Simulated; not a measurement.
# What PBE and HSE06 cost for Hf2N2S

The system is a crystal of composition Hf2N2S. A run at the HSE06 level (5 atoms, 9×9×4 k mesh) finished in 2.3 min, on 2 threads of an Intel Xeon Platinum 8488C (Sapphire Rapids).

Starting cell: 5 atoms, space group P-3m1, edges of 3.570, 3.570 and 6.398 Å, angles of 90°, 90° and 120°, 14.12 Å³ per atom. Relaxations of cell and atoms, computed with an electronic-structure code. Further output: fields on a grid. Settings: plane waves to 420 eV with PAW; a 9×9×4 k mesh; no spin polarisation.

| Method | Relaxed volume (Å³/atom) | Gap (eV) | Wall time | Hardware |
| --- | --- | --- | --- | --- |
| PBE | 14.44 | 0.90 | 25 s | 2 threads, Intel Xeon Platinum 8488C (Sapphire Rapids) |
| PBEsol | 13.97 | 0.79 | 22 s | 4 threads, Intel Xeon at 2.3 GHz |

No cost ratio is given, since the runs differ in hardware.

Another cell: 5 atoms, space group P-3m1, edges of 3.596, 3.596 and 6.446 Å, angles of 90°, 90° and 120°, 14.44 Å³ per atom. Single point with forces, stress, DOS and populations, computed with an electronic-structure code. Settings: plane waves to 420 eV with PAW; a 9×9×4 k mesh; no spin polarisation. HSE06 took 2.3 min on 2 threads of an Intel Xeon Platinum 8488C (Sapphire Rapids). Result: gap 1.77 eV, pressure −3.1 GPa, largest force 0.215 eV/Å.

The HSE06 run was launched with `dft run input.yaml --threads 2 --pin off --max-ram 5120MiB --backend cpu --events-out ev --progress --plain --runs-dir out`.

Times are wall-clock times, each measured once on a host shared with other jobs, which makes it rough. The program was a development build of December 2026, and later builds may differ in speed. Gaps are read on the k mesh, which can miss the band edges. The results hold for the settings shown, and need not be converged.
